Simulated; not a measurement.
# How long does r²SCAN take for C4H10AlNO?

C4H10AlNO (SMILES CC#[N+][AlH2-][O]CC) has 17 atoms, and is taken here as neutral and with spin multiplicity 1. A run at the r²SCAN-D4/def2-SVP level (152 basis functions) took 2.1 s, on 4 threads of an Arm Neoverse V1. Every run below took under ten seconds.

Neighbour distances include: Al–O 1.66 Å, Al–N 2.03 Å, C–O 1.39 Å, C–N 1.15 Å. Single points, run with an electronic-structure code. Hardware for each run: 4 threads of an Arm Neoverse V1.
- r²SCAN-D4 (def2-SVP, 152 functions; no search from other starts): 2.1 s; energy −530.38517 hartree
- HF (STO-3G, 49 functions): 0.18 s; energy −522.04872 hartree

No cost ratio is given, since the runs differ in settings.

The r²SCAN-D4/def2-SVP run was launched with `dft run input.yaml --threads 4 --pin off --max-ram 7830MiB --events-out events.jsonl --progress --plain --runs-dir runs`.

Each time is the wall time of a single run on a host shared with other jobs, which makes it rough. The times of the program are those of a development build of December 2026. Unless noted, its times include a search for a lower state from other starts. The results hold for the settings shown, and need not be converged.
